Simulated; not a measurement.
# What PBEsol and CAM-B3LYP cost for C2H3FSeTe

C2H3FSeTe has 8 atoms, and is taken here with a charge of +1 and with spin multiplicity 2. A run at the CAM-B3LYP-D3(BJ)/def2-TZVPP level (233 basis functions) finished in 7.0 s, on 4 threads of an Intel Xeon Platinum 8488C (Sapphire Rapids).

Neighbour distances include: C–Te 2.08 Å, C–Se 1.90 Å, C–F 1.34 Å, C–C 1.32 Å. Single point with forces, run with an electronic-structure code. Settings: def2-TZVPP (233 functions); unrestricted; no search from other starts; core potential. CAM-B3LYP-D3(BJ) took 7.0 s on 4 threads of an Intel Xeon Platinum 8488C (Sapphire Rapids). Result: energy −2847.22613 hartree.

Another geometry was used too. Neighbour distances include: C–Te 2.02 Å, C–Se 1.82 Å, C–F 1.30 Å, C–C 1.36 Å. The geometry need not be a minimum. Single point with forces, run with an electronic-structure code. Settings: def2-SVPD (163 functions); restricted open-shell; core potential. PBEsol took 4.4 s on 4 threads of an Intel Xeon Platinum 8488C (Sapphire Rapids). Result: energy −2843.45362 hartree.

The CAM-B3LYP-D3(BJ)/def2-TZVPP run was launched with `dft run in.yaml --threads 4 --pin off --events-out ev --progress --plain --max-ram 10444MiB`.

Times are wall-clock times, each measured once on a host shared with other jobs, which makes it rough. The times of the program are those of a development build of December 2026. Unless noted, its times include a search for a lower state from other starts. The results hold for the settings shown, and need not be converged.
